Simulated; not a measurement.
# FeCo5Ge6 at 3 levels of theory: results, times and hardware

The system is a crystal of composition FeCo5Ge6. A run at the r²SCAN level (12 atoms, 10×8×6 k mesh) finished in 6.2 min, on 4 threads of an Intel Xeon 6975P-C (Granite Rapids). Every run below took under ten minutes.

Cell: 12 atoms, space group Pmmm, edges of 3.898, 4.989 and 8.632 Å, angles of 90°, 13.99 Å³ per atom. Single points with forces, stress and populations, run with an electronic-structure code. Settings: spin-polarised. Hardware for each run: 4 threads of an Intel Xeon 6975P-C (Granite Rapids).

| Method | Basis | k mesh | Gap (eV) | Pressure (GPa) | Largest force (eV/Å) | Net moment (μB) | Wall time | Notes |
| --- | --- | --- | --- | --- | --- | --- | --- | --- |
| PBE | PAW, 420 eV | 4×4×2 | none | −0.3 | 0.154 | 0.60 | 17 s |  |
| PBEsol | PAW, 420 eV | 10×8×6 | none | −6.7 | 0.010 | 1.14 | 3.0 min | also bands on a path, DOS and fields on a grid |
| r²SCAN | PAW, 500 eV | 10×8×6 | none | −4.1 | 0.341 | 1.64 | 6.2 min | also bands on a path and DOS |

No ratio to PBE is drawn for r²SCAN, since the runs differ in settings.

The r²SCAN run was launched with `dft run input.yaml --threads 4 --pin off --max-ram 8192MiB --backend cpu --events-out ev --progress --plain --runs-dir out`.

Times are wall-clock times, each measured once on a host shared with other jobs, which makes it rough. The times of the program are those of a development build of December 2026. With spin, its times can include a search for a lower state. Some runs may not have reached the lowest state. Results belong to these settings; their convergence is not shown here.
